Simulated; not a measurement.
# The cost of calculations on CH5NOSeSi

CH5NOSeSi (SMILES N[SiH2]C(=O)[SeH]) has 10 atoms, and is taken here as neutral and with spin multiplicity 1. A run at the CCSD(T)/def2-TZVPP level (253 basis functions) took 2.4 min, on 4 threads of an Intel Xeon Platinum 8488C (Sapphire Rapids). Every run below took under five minutes.

Neighbour distances include: C–Se 1.97 Å, Si–N 1.70 Å, Si–C 1.93 Å, C–O 1.19 Å. Single points, run with an electronic-structure code. Hardware for each run: 4 threads of an Intel Xeon Platinum 8488C (Sapphire Rapids).

| Method | Basis | Energy (hartree) | Correlation energy (hartree) | HOMO–LUMO gap (eV) | Dipole (D) | Wall time | Notes |
| --- | --- | --- | --- | --- | --- | --- | --- |
| PBE-D4 | def2-TZVPP (253 functions) | −2861.54690 | – | 3.25 | 2.37 | 2.3 s | also forces |
| r²SCAN-D4 | def2-TZVPP (253 functions) | −2862.11786 | – | 3.64 | 2.50 | 3.8 s | also forces |
| PBE0-D4 | def2-TZVPP (253 functions) | −2861.64887 | – | 5.50 | – | 2.7 s |  |
| ωB97M-V | def2-TZVPP (253 functions) | −2862.02222 | – | 9.82 | 2.47 | 8.5 s | also forces |
| ωB97X-V | def2-TZVPP (253 functions) | −2861.91529 | – | 10.01 | – | 6.0 s |  |
| B2PLYP | def2-TZVPP (253 functions) | −2861.61637 | – | – | – | 5.0 s | 17 frozen orbitals |
| MP2 | def2-QZVPP (480 functions) | −2860.38757 | −1.35404 | – | – | 23 s | 17 frozen orbitals |
| CCSD(T) | def2-TZVPP (253 functions) | −2860.03934 | −1.07046 | – | – | 2.4 min | 17 frozen orbitals |

With matching settings and hardware, r²SCAN-D4/def2-TZVPP took about 1.6 times as long as PBE-D4/def2-TZVPP, and ωB97M-V/def2-TZVPP about 3.7 times. No ratio to PBE-D4/def2-TZVPP is drawn for the other higher levels, since the runs differ in settings.

The CCSD(T)/def2-TZVPP run was launched with `dft run in.yaml --threads 4 --pin off --events-out ev --progress --plain --max-ram 10444MiB`.

Times are wall-clock times, each measured once on a shared host, where other jobs can slow it. The program was a development build of December 2026, and later builds may differ in speed. Unless noted, its times include a search for a lower state from other starts. The results hold for the settings shown, and need not be converged.
